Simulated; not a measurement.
# Timings for C3H10BN3: r²SCAN, CCSD(T) and more

C3H10BN3 (SMILES C=CN(C)B(N)N) has 17 atoms, and is taken here as neutral and with spin multiplicity 1. A run at the CCSD(T)/def2-SVP level (148 basis functions) took 30 s, on 4 threads of an Arm Neoverse V2. Every run below took under a minute.

Neighbour distances include: C–N 1.38 to 1.45 Å, C–C 1.35 Å, B–N 1.42 to 1.46 Å, N–H 1.01 Å. Single points, run with an electronic-structure code. Hardware for each run: 4 threads of an Arm Neoverse V2.
- MP2 (def2-TZVPP, 357 functions; 7 frozen orbitals): 8.1 s; energy −308.91551 hartree, correlation energy −1.23730 hartree
- CCSD(T) (def2-SVP, 148 functions; 7 frozen orbitals): 30 s; energy −308.43356 hartree, correlation energy −1.10287 hartree

No ratio is drawn from the two times, since the runs differ in settings.

Another geometry was used too. Neighbour distances include: C–N 1.38 to 1.45 Å, C–C 1.33 Å, B–N 1.41 to 1.45 Å, N–H 1.00 Å. Single point, computed with an electronic-structure code. Settings: def2-SVP (148 functions); no search from other starts. r²SCAN-D4 took 1.8 s on 4 threads of an Arm Neoverse V2. Result: energy −309.12827 hartree.

The CCSD(T)/def2-SVP run was launched with `dft run input.yaml --threads 4 --pin off --max-ram 7830MiB --events-out events.jsonl --progress --plain --runs-dir runs`.

Times are wall-clock times, each measured once on a host shared with other jobs, which makes it rough. The program was a development build of December 2026, and later builds may differ in speed. Unless noted, its times include a search for a lower state from other starts. The results hold for the settings shown, and need not be converged.
